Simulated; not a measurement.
# How long does CCSD(T) take for LiB2H2O?

LiB2H2O has 6 atoms, and is taken here as neutral and with spin multiplicity 2. A run at the CCSD(T)/def2-TZVPP level (140 basis functions) took 39 s, on 2 threads of an Arm Neoverse V2. Every run below took under a minute.

Neighbour distances: B–O 1.41 Å, B–B 1.55 Å, Li–B 2.15 Å, B–H 1.19 Å. Single points, computed with an electronic-structure code. Settings: def2-TZVPP (140 functions); unrestricted. Each one ran with 2 threads of an Arm Neoverse V2.

| Method | Energy (hartree) | Correlation energy (hartree) | Wall time | Notes |
| --- | --- | --- | --- | --- |
| PBE-D4 | −133.50615 | – | 3.2 s |  |
| r²SCAN-D4 | −133.61483 | – | 6.0 s |  |
| B3LYP-D4 | −133.70901 | – | 4.0 s |  |
| PBE0-D4 | −133.51748 | – | 2.8 s |  |
| ωB97M-V | −133.62841 | – | 12 s |  |
| CCSD(T) | −133.39561 | −0.51871 | 39 s | 3 frozen orbitals |

No ratio to PBE-D4 is drawn for the higher levels, because of different settings or searches for a lower state.

The CCSD(T) run was launched with `dft run in.yaml --threads 2 --pin off --events-out ev --progress --plain --max-ram 4352MiB`.

Times are wall-clock times, each measured once on a shared host, where other jobs can slow it. The times of the program are those of a development build of December 2026. Unless noted, its times include a search for a lower state from other starts. Results belong to these settings; their convergence is not shown here.
